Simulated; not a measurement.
# How long does CCSD(T) take for CH6FInSi?

CH6FInSi (SMILES [CH3][In]([F])[SiH3]) has 10 atoms, and is taken here as neutral and with spin multiplicity 1. A run at the CCSD(T)/def2-SVP level (102 basis functions) needed 16 s, on 2 threads of an Intel Xeon at 2.5 GHz (Skylake/Cascade Lake). Every run below took under a minute.

Neighbour distances include: In–Si 2.57 Å, In–F 1.98 Å, In–C 2.15 Å, Si–H 1.49 to 1.50 Å. Single points, run with an electronic-structure code. Settings: core potential. Hardware for each run: 2 threads of an Intel Xeon at 2.5 GHz (Skylake/Cascade Lake).
- PBE0 (def2-TZVPD, 230 functions; also forces): 16 s; energy −621.01542 hartree, HOMO–LUMO gap 5.75 eV, dipole 3.42 D
- MP2 (def2-TZVPP, 238 functions; 11 frozen orbitals): 11 s; energy −619.89148 hartree, correlation energy −0.84997 hartree
- CCSD(T) (def2-SVP, 102 functions; 11 frozen orbitals): 16 s; energy −619.34564 hartree, correlation energy −0.58723 hartree

No ratio to PBE0/def2-TZVPD is drawn for MP2/def2-TZVPP or CCSD(T)/def2-SVP, since the runs differ in settings.

Another geometry was used too. Neighbour distances include: In–Si 2.62 Å, In–F 2.02 Å, In–C 2.27 Å, Si–H 1.47 to 1.48 Å. Single point, run with an electronic-structure code. Settings: def2-SVP (102 functions); no search from other starts; core potential. r²SCAN-D4 took 4.5 s on 2 threads of an Intel Xeon at 2.5 GHz (Skylake/Cascade Lake). Result: energy −620.97129 hartree.

The CCSD(T)/def2-SVP run was launched with `dft run input.yaml --threads 2 --pin off --max-ram 4350MiB --events-out events.jsonl --progress --plain --runs-dir runs`.

Each time is the wall time of a single run on a host shared with other jobs, which makes it rough. The program was a development build of December 2026, and later builds may differ in speed. Unless noted, its times include a search for a lower state from other starts. Results belong to these settings; their convergence is not shown here.
